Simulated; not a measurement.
GeSiH3 at 11 levels of theory: results, times and hardware

GeSiH3 has 5 atoms, and is taken here with a charge of +1 and with spin multiplicity 3, which need not be its ground state. A run at the CCSDT(Q)/cc-pVTZ level (119 basis functions) took 16 s, on one NVIDIA H100 GPU and 2 threads of an AMD EPYC 7R13 (Zen 3).

Neighbour distances: Ge–Si 2.42 Å, Ge–H 1.54 to 1.55 Å. Single points, run with an electronic-structure code. Settings: unrestricted.

Method    Basis                    Energy (hartree)  Correlation energy (hartree)  Wall time  Hardware                                             Notes
PBE       cc-pVTZ (119 functions)  −2367.45490       –                             5.5 s      1 × NVIDIA H100 + 2 threads, AMD EPYC 7R13 (Zen 3)
r²SCAN    cc-pVTZ (119 functions)  −2367.88504       –                             6.5 s      1 × NVIDIA H100 + 2 threads, AMD EPYC 7R13 (Zen 3)
HF        cc-pVTZ (119 functions)  −2365.72539       –                             12 s       1 thread, AMD EPYC 7R13 (Zen 3)
B3LYP     cc-pVTZ (119 functions)  −2367.99356       –                             6.0 s      1 × NVIDIA H100 + 2 threads, AMD EPYC 7R13 (Zen 3)
PBE0      cc-pVTZ (119 functions)  −2367.53759       –                             5.5 s      1 × NVIDIA H100 + 2 threads, AMD EPYC 7R13 (Zen 3)
ωB97M-V   cc-pVTZ (119 functions)  −2367.77620       –                             12 s       1 × NVIDIA H100 + 2 threads, AMD EPYC 7R13 (Zen 3)
B2PLYP    cc-pVTZ (119 functions)  −2367.38649       –                             9.5 s      1 × NVIDIA H100 + 2 threads, AMD EPYC 7R13 (Zen 3)   19 frozen orbitals
MP2       STO-3G (30 functions)    −2338.88539       −0.05004                      1.8 s      1 thread, Intel Xeon Platinum 8259CL (Cascade Lake)  14 frozen orbitals; also forces
RPA@PBE   cc-pVTZ (119 functions)  −2366.07155       −0.38684                      23 s       1 × NVIDIA H100 + 2 threads, AMD EPYC 7R13 (Zen 3)   19 frozen orbitals
CCSD(T)   cc-pVTZ (119 functions)  −2365.93995       −0.21452                      27 s       1 × NVIDIA H100 + 2 threads, AMD EPYC 7R13 (Zen 3)   19 frozen orbitals
CCSDT(Q)  cc-pVTZ (119 functions)  −2365.94177       −0.21634                      16 s       1 × NVIDIA H100 + 2 threads, AMD EPYC 7R13 (Zen 3)   19 frozen orbitals

No ratio to PBE/cc-pVTZ is drawn for the higher levels, because of different hardware or settings or searches for a lower state. CCSDT(Q)/cc-pVTZ lies 1.82 millihartree below CCSD(T)/cc-pVTZ.

The CCSDT(Q)/cc-pVTZ run was launched with:
    dft run in.yaml --threads 2 --pin off --events-out ev --progress --plain --max-ram 24576MiB --backend cuda --devices 0, --max-vram 18GiB

Times are wall-clock times, each measured once on a shared host, where other jobs can slow it. Other jobs may have used the GPU too. The program was a development build of December 2026, and later builds may differ in speed. Unless noted, its times include a search for a lower state from other starts. The results hold for the settings shown, and need not be converged.
